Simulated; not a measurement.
# C3H9Si: results and run times by method

C3H9Si (SMILES [CH2]CC[SiH3]) has 13 atoms, and is taken here as neutral and with spin multiplicity 2. A run at the r²SCAN-D4/def2-SVP level (105 basis functions) finished in 2.7 s, on 2 threads of an Arm Neoverse V2. Every run below took under ten seconds.

Neighbour distances: Si–C 1.90 Å, C–C 1.47 to 1.55 Å, Si–H 1.46 Å, C–H 1.07 to 1.09 Å. Single points, run with an electronic-structure code. Settings: unrestricted. Each run used 2 threads of an Arm Neoverse V2.

| Method | Basis | Energy (hartree) | Wall time | Notes |
| --- | --- | --- | --- | --- |
| r²SCAN-D4 | def2-SVP (105 functions) | −408.87332 | 2.7 s | no search from other starts |
| HF | STO-3G (33 functions) | −403.01885 | 0.16 s |  |

No cost ratio is given, since the runs differ in settings.

The r²SCAN-D4/def2-SVP run was launched with `dft run input.yaml --threads 2 --pin off --max-ram 4350MiB --events-out events.jsonl --progress --plain --runs-dir runs`.

Each time is the wall time of a single run on a shared host, where other jobs can slow it. The program was a development build of December 2026, and later builds may differ in speed. Unless noted, its times include a search for a lower state from other starts. The results hold for the settings shown, and need not be converged.
